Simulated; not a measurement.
# C5H7LiO2 at 2 levels of theory: results, times and hardware

C5H7LiO2 has 15 atoms, and is taken here as neutral and with spin multiplicity 1. A run at the r²SCAN-D4/def2-SVP level (142 basis functions) finished in 3.9 s, on 2 threads of an Arm Neoverse V2. Every run below took under ten seconds.

Neighbour distances include: C–O 1.35 to 1.41 Å, C–C 1.35 to 1.49 Å, Li–O 1.84 to 1.99 Å, Li–C 1.87 Å. Single points, computed with an electronic-structure code. Hardware for each run: 2 threads of an Arm Neoverse V2.
- r²SCAN-D4 (def2-SVP, 142 functions; no search from other starts): 3.9 s; energy −352.23803 hartree, HOMO–LUMO gap 3.52 eV
- HF (STO-3G, 47 functions): 0.30 s; energy −346.13162 hartree

No ratio is drawn from the two times, since the runs differ in settings.

The r²SCAN-D4/def2-SVP run was launched with `dft run input.yaml --threads 2 --pin off --max-ram 6090MiB --events-out events.jsonl --progress --plain --runs-dir runs`.

Each time is the wall time of a single run on a host shared with other jobs, which makes it rough. The times of the program are those of a development build of December 2026. Unless noted, its times include a search for a lower state from other starts. Results belong to these settings; their convergence is not shown here.
